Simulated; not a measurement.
# The cost of calculations on Be3Te3

The system is an interface cell of composition Be3Te3. A run at the HSE06 level (6 atoms, 4×4×2 k mesh) finished in 38 s, on one NVIDIA H100 GPU and 2 threads of an AMD EPYC 7R13 (Zen 3). Every run below took under a minute.

Cell: 6 atoms, edges of 3.983, 3.983 and 9.682 Å, angles of 90°, 90° and 120°. Single points with forces, populations and analysis of states, run with an electronic-structure code. Settings: a 4×4×2 k mesh; no spin polarisation. Each run used one NVIDIA H100 GPU and 2 threads of an AMD EPYC 7R13 (Zen 3).
- r²SCAN (plane waves to 500 eV with PAW): 10 s; gap 2.26 eV, largest force 0.008 eV/Å
- HSE06 (plane waves to 420 eV with PAW; also fields on a grid): 38 s; gap 2.58 eV, largest force 0.008 eV/Å

No ratio is drawn from the two times, since the runs differ in settings.

The HSE06 run was launched with `dft run in.yaml --threads 2 --pin off --max-ram 20900MiB --runs-dir r --events-out ev --progress --plain --backend cuda --devices 0, --max-vram 18GiB`.

Each time is the wall time of a single run on a shared host, where other jobs can slow it. Other jobs may have used the GPU too. The times of the program are those of a development build of December 2026. Gaps lie between the cell's highest filled and lowest empty level on the k mesh. Results belong to these settings; their convergence is not shown here.
